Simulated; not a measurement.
# LiScSe2: results and run times by method

The system is a crystal of composition LiScSe2. A run at the G₀W₀@PBE level (4 atoms, 4×4×4 k mesh) took 15 min, on 2 threads of an Arm Neoverse V1.

Cell: 4 atoms, space group R-3m, edges of 6.777 Å, angles of 33.1°, 20.63 Å³ per atom. Single points, run with an electronic-structure code. Settings: no spin polarisation.

| Method | Basis | k mesh | Gap (eV) | Pressure (GPa) | Largest force (eV/Å) | Wall time | Hardware | Notes |
| --- | --- | --- | --- | --- | --- | --- | --- | --- |
| PBE | PAW, 420 eV | 8×8×8 | 1.10 | 0.5 | 0.096 | 5.7 s | 2 threads, Arm Neoverse V1 | also forces, stress and bands on a path |
| r²SCAN | PAW, 500 eV | 6×6×6 | 1.47 | 0.0 | 0.001 | 6.2 s | 2 threads, Arm Neoverse V1 | also forces and stress |
| HSE06 | PAW, 420 eV | 4×4×4 | 2.00 | −0.2 | 0.019 | 17 s | 4 threads, Arm Neoverse V2 | also forces and stress |
| HSE06 | PAW, 420 eV | 6×6×6 | 2.00 | −0.4 | 0.013 | 2.2 min | 4 threads, Arm Neoverse V2 | also forces, stress and bands on a path |
| G₀W₀@HSE06 | PAW, 420 eV | 4×4×4 | 2.70 | – | – | 8.8 min | 2 threads, Arm Neoverse V1 | 310 empty bands; screening to 140 eV; contour deformation |
| G₀W₀@LDA | PAW, 420 eV | 4×4×4 | 2.34 | – | – | 4.5 min | 2 threads, Arm Neoverse V1 | 310 empty bands; screening to 140 eV; contour deformation |
| G₀W₀@PBE | PAW, 420 eV | 4×4×4 | 2.49 | – | – | 15 min | 2 threads, Arm Neoverse V1 | 570 empty bands; screening to 210 eV; contour deformation |

No ratio to PBE is drawn for the higher levels, since the runs differ in hardware or settings. The 2.70 eV of G₀W₀@HSE06 is a quasiparticle gap; its starting point has 2.00 eV.

Starting cell: 4 atoms, space group R-3m, edges of 6.792 Å, angles of 33.1°, 20.74 Å³ per atom. Relaxations of cell and atoms, run with an electronic-structure code. Settings: an 8×8×8 k mesh; no spin polarisation. Each one ran with 2 threads of an Arm Neoverse V2.

| Method | Basis | Relaxed volume (Å³/atom) | Gap (eV) | Wall time |
| --- | --- | --- | --- | --- |
| PBEsol | PAW, 420 eV | 19.84 | 0.94 | 17 s |
| r²SCAN | PAW, 500 eV | 20.63 | 1.48 | 29 s |

No ratio is drawn from the two times, since the runs differ in settings.

The G₀W₀@PBE run was launched with `dft run input.yaml --threads 2 --pin off --max-ram 3686MiB --backend cpu --events-out ev --progress --plain --runs-dir out`.

Each time is the wall time of a single run on a shared host, where other jobs can slow it. The times of the program are those of a development build of December 2026. Gaps are read on the k mesh, which can miss the band edges. Results belong to these settings; their convergence is not shown here.
